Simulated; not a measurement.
# What PBE and r²SCAN cost for YSeF

The system is a crystal of composition YSeF. A relaxation of cell and atoms at the r²SCAN+rVV10 level (6 atoms, 6×6×4 k mesh) needed 55 s, on 2 threads of an Arm Neoverse V2.

Starting cell: 6 atoms, space group P6_3/mmc, edges of 3.943, 3.943 and 7.925 Å, angles of 90°, 90° and 120°, 17.78 Å³ per atom. Relaxation of cell and atoms, run with an electronic-structure code. Settings: plane waves to 500 eV with PAW; a 6×6×4 k mesh; no spin polarisation. r²SCAN+rVV10 took 55 s on 2 threads of an Arm Neoverse V2. Result: relaxed volume 18.09 Å³/atom, gap 2.19 eV.

Starting cell: 6 atoms, space group Cmcm, edges of 4.782, 4.782 and 6.015 Å, angles of 90°, 90° and 101.5°, 22.47 Å³ per atom. Relaxation of cell and atoms, computed with an electronic-structure code. Settings: plane waves to 420 eV with PAW; a 4×4×4 k mesh; no spin polarisation. PBE took 2.5 min on 1 thread of an Arm Neoverse V1. Result: relaxed volume 18.58 Å³/atom, gap 1.81 eV.

The r²SCAN+rVV10 run was launched with `dft run input.yaml --threads 2 --pin off --max-ram 2211MiB --backend cpu --events-out ev --progress --plain --runs-dir out`.

Each time is the wall time of a single run on a shared host, where other jobs can slow it. The times of the program are those of a development build of December 2026. Gaps are read on the k mesh, which can miss the band edges. The results hold for the settings shown, and need not be converged.
